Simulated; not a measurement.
# GaN2H4Cl at 2 levels of theory: results, times and hardware

GaN2H4Cl (SMILES [NH2][Ga]([NH2])[Cl]) has 8 atoms, and is taken here as neutral and with spin multiplicity 3, which need not be its ground state. A run at the PBE0/def2-TZVPD level (210 basis functions) needed 38 s, on 2 threads of an Arm Neoverse V2. Every run below took under a minute.

Neighbour distances: Ga–Cl 2.15 Å, Ga–N 1.80 Å, N–H 1.01 Å. Single point, computed with an electronic-structure code. Settings: def2-TZVPD (210 functions); unrestricted. PBE0 took 38 s on 2 threads of an Arm Neoverse V2. Result: energy −2496.41938 hartree.

Another geometry was used too. Neighbour distances: Ga–Cl 2.08 Å, Ga–N 1.84 Å, N–H 1.01 Å. Single point, computed with an electronic-structure code. Settings: def2-SVP (98 functions); unrestricted; no search from other starts. r²SCAN-D4 took 4.8 s on 2 threads of an Arm Neoverse V2. Result: energy −2496.30424 hartree.

The PBE0/def2-TZVPD run was launched with `dft run input.yaml --threads 2 --pin off --max-ram 5220MiB --events-out events.jsonl --progress --plain --runs-dir runs`.

Each time is the wall time of a single run on a host shared with other jobs, which makes it rough. The times of the program are those of a development build of December 2026. Unless noted, its times include a search for a lower state from other starts. Results belong to these settings; their convergence is not shown here.
